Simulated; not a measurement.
# What PBE and CCSD(T) cost for CdF2

CdF2 has 3 atoms, and is taken here as neutral and with spin multiplicity 5, which need not be its ground state. A run at the CCSD(T)/def2-TZVPP level (118 basis functions) took 20 s, on 2 threads of an Arm Neoverse V2, building on an earlier run. Every run below took under a minute.

No bond of normal length joins Cd, F and F, which come within 2.89 Å. Single points, run with an electronic-structure code. Settings: unrestricted; core potential; started from an earlier run. Each one ran with 2 threads of an Arm Neoverse V2.

| Method | Basis | Energy (hartree) | Correlation energy (hartree) | Wall time | Notes |
| --- | --- | --- | --- | --- | --- |
| PBE-D4 | def2-TZVP (102 functions) | −366.98381 | – | 3.1 s | no search from other starts |
| revPBE-D4 | def2-TZVP (102 functions) | −367.16780 | – | 3.0 s | no search from other starts |
| r²SCAN-D4 | def2-TZVP (102 functions) | −367.15810 | – | 9.5 s | no search from other starts |
| BHLYP-D4 | def2-TZVP (102 functions) | −367.04902 | – | 4.1 s | no search from other starts |
| PBE0-D4 | def2-TZVP (102 functions) | −366.99256 | – | 17 s |  |
| r²SCANh-D4 | def2-TZVP (102 functions) | −367.13922 | – | 9.5 s | no search from other starts |
| B2PLYP | def2-TZVP (102 functions) | −366.93450 | – | 4.2 s | 2 frozen orbitals; no search from other starts |
| MP2 | def2-TZVP (102 functions) | −366.46555 | −0.85553 | 1.1 s | 2 frozen orbitals; no search from other starts |
| RPA@PBE | def2-TZVP (102 functions) | −366.84429 | −1.26941 | 3.7 s | 2 frozen orbitals; no search from other starts |
| CCSD(T) | def2-TZVPP (118 functions) | −366.69036 | −1.08027 | 20 s | 2 frozen orbitals; no search from other starts |

No ratio to PBE-D4/def2-TZVP is drawn for the higher levels, because of different settings or a start from an earlier run.

The CCSD(T)/def2-TZVPP run was launched with `dft run in.yaml --threads 2 --pin off --events-out ev --progress --plain --max-ram 4352MiB`.

Times are wall-clock times, each measured once on a host shared with other jobs, which makes it rough. The program was a development build of December 2026, and later builds may differ in speed. Unless noted, its times include a search for a lower state from other starts. Results belong to these settings; their convergence is not shown here.
